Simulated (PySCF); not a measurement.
# What PBE and B3LYP cost for C8H7N3O3

C8H7N3O3 (SMILES O=[N+]([O-])c1cccc2c1cnn2CO) has 21 atoms, and is taken here as neutral and with spin multiplicity 1. An NMR calculation at the B3LYP/pcSseg-1 level (273 basis functions) took 1.8 min in PySCF, on 1 thread of an Intel Xeon Platinum 8259CL (Cascade Lake).

Neighbour distances include: N–O 1.21 Å, N–N 1.34 Å, C–O 1.39 Å, C–N 1.31 to 1.44 Å. NMR calculations, run with PySCF 2.14.0 (with in-house routines). Settings: pcSseg-1 (273 functions); density fitting. Each one ran with 1 thread of an Intel Xeon Platinum 8259CL (Cascade Lake).

| Method | Mean C shielding (ppm) | Mean H shielding (ppm) | HOMO–LUMO gap (eV) | Wall time |
| --- | --- | --- | --- | --- |
| PBE | 58.0 | 24.83 | 2.78 | 2.8 min |
| B3LYP | 54.4 | 25.00 | 4.13 | 1.8 min |
| PBE0 | 60.4 | 24.80 | 4.51 | 1.7 min |

At the same numerical settings on the same kind of machine, PBE0 took about 0.62 times as long as PBE. A ratio under one can come from fewer iterations or a quieter host. No ratio to PBE is drawn for B3LYP, because of possibly different loads on the hosts.

Each time is the wall time of a single run on a host shared with other jobs, which makes it rough. The results hold for the settings shown, and need not be converged.
